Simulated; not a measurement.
# ZrH3Se3F: results and run times by method

ZrH3Se3F has 8 atoms, and is taken here with a charge of −1 and with spin multiplicity 2. A run at the RPA@HF/def2-TZVPD level (278 basis functions) needed 16 s, on one NVIDIA H100 GPU and 2 threads of an AMD EPYC 7R13 (Zen 3).

Neighbour distances: Zr–Se 2.55 to 2.56 Å, Zr–F 1.89 Å, Se–H 1.47 to 1.48 Å. Single points, run with an electronic-structure code. Settings: unrestricted; core potential.

| Method | Basis | Energy (hartree) | Correlation energy (hartree) | Wall time | Hardware | Notes |
| --- | --- | --- | --- | --- | --- | --- |
| PBE-QIDH | def2-SVPD (204 functions) | −7350.61051 | – | 3.1 min | 2 threads, AMD EPYC 7R13 (Zen 3) | 28 frozen orbitals; also forces |
| RPA@HF | def2-TZVPD (278 functions) | −7349.07475 | −1.51646 | 16 s | 1 × NVIDIA H100 + 2 threads, AMD EPYC 7R13 (Zen 3) | 28 frozen orbitals |

No cost ratio is given, since the runs differ in hardware and settings.

The RPA@HF/def2-TZVPD run was launched with `dft run in.yaml --threads 2 --pin off --events-out ev --progress --plain --max-ram 32768MiB --backend cuda --devices 0, --max-vram 18GiB`.

Times are wall-clock times, each measured once on a shared host, where other jobs can slow it. Other jobs may have used the GPU too. The program was a development build of December 2026, and later builds may differ in speed. Unless noted, its times include a search for a lower state from other starts. Results belong to these settings; their convergence is not shown here.
